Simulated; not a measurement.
# Ga16As16PH3: results and run times by method

The system is a slab of composition Ga16As16PH3. A run at the HSE06-D3(BJ) level (36 atoms, 2×2×1 k mesh) took 26 s, on one NVIDIA H100 GPU and 4 threads of an AMD EPYC 7R13 (Zen 3). Every run below took under a minute.

Cell: 36 atoms, edges of 7.995, 11.306 and 21.496 Å, angles of 90°. Single points, run with an electronic-structure code. Settings: a 2×2×1 k mesh; no spin polarisation. Each one ran with one NVIDIA H100 GPU and 4 threads of an AMD EPYC 7R13 (Zen 3).
- PBE-D3(BJ) (plane waves to 420 eV with PAW; also forces): 2.6 s; gap 0.57 eV, largest force 1.372 eV/Å
- r²SCAN+rVV10 (plane waves to 500 eV with PAW; also forces): 11 s; gap 0.75 eV, largest force 1.668 eV/Å
- HSE06-D3(BJ) (plane waves to 420 eV with PAW): 26 s; gap 1.16 eV

No ratio to PBE-D3(BJ) is drawn for r²SCAN+rVV10 or HSE06-D3(BJ), since the runs differ in settings. The gap is 0.59 eV wider with HSE06-D3(BJ) than with PBE-D3(BJ). The forces show that the atoms are well away from equilibrium.

Each time is the wall time of a single run on a shared host, where other jobs can slow it. Other jobs may have used the GPU too. The program was a development build of December 2026, and later builds may differ in speed. Gaps lie between the cell's highest filled and lowest empty level on the k mesh. Results belong to these settings; their convergence is not shown here.
